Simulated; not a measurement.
# Timings for AlSiPNH7O: r²SCAN and HSE06

AlSiPNH7O has 12 atoms, and is taken here with a charge of +1 and with spin multiplicity 2. A run at the HSE06/def2-mTZVP level (130 basis functions) needed 13 s, on 4 threads of an Arm Neoverse V1. Every run below took under a minute.

Neighbour distances include: Al–P 2.32 Å, Si–O 1.62 Å, Al–O 1.69 Å, Al–N 1.76 Å. Single points, run with an electronic-structure code. Each run used 4 threads of an Arm Neoverse V1.

| Method | Basis | Energy (hartree) | Wall time | Notes |
| --- | --- | --- | --- | --- |
| r²SCAN | STO-3G (44 functions) | −995.31752 | 10 s | restricted open-shell |
| HSE06 | def2-mTZVP (130 functions) | −1006.77578 | 13 s | unrestricted; also forces |

No cost ratio is given, since the runs differ in settings.

The HSE06/def2-mTZVP run was launched with `dft run in.yaml --threads 4 --pin off --events-out ev --progress --plain --max-ram 10444MiB`.

Each time is the wall time of a single run on a host shared with other jobs, which makes it rough. The program was a development build of December 2026, and later builds may differ in speed. Unless noted, its times include a search for a lower state from other starts. Results belong to these settings; their convergence is not shown here.
